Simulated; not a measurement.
# What PBE and HSE06 cost for Si47C47As

The system is a supercell of composition Si47C47As with a charge of −1 per cell. A run at the HSE06 level (95 atoms, 1×1×1 shifted k mesh) took 3.7 min, on 8 threads of an Arm Neoverse V1, building on an earlier run.

Cell: 95 atoms, edges of 10.718, 10.718 and 10.129 Å, angles of 90°, 90° and 120°, 10.61 Å³ per atom. Single points with forces, run with an electronic-structure code. Settings: a 1×1×1 shifted k mesh; no spin polarisation. Each one ran with 8 threads of an Arm Neoverse V1.
- PBE (plane waves to 420 eV with PAW (an earlier set); started from an earlier run): 7.2 s; gap 0.64 eV, largest force 0.012 eV/Å
- r²SCAN (plane waves to 500 eV with PAW (an earlier set)): 20 s; gap 0.82 eV, largest force 0.340 eV/Å
- HSE06 (plane waves to 420 eV with PAW (an earlier set); started from an earlier run; also populations and analysis of states): 3.7 min; gap 1.29 eV, largest force 0.152 eV/Å

No ratio to PBE is drawn for r²SCAN or HSE06, since the runs differ in settings. The gap is 0.65 eV wider with HSE06 than with PBE.

The HSE06 run was launched with `dft run input.yaml --threads 8 --pin off --max-ram 19783MiB --backend cpu --events-out ev --progress --plain --runs-dir out`.

Times are wall-clock times, each measured once on a shared host, where other jobs can slow it. The times of the program are those of a development build of December 2026. Gaps lie between the cell's highest filled and lowest empty level on the k mesh. The results hold for the settings shown, and need not be converged.
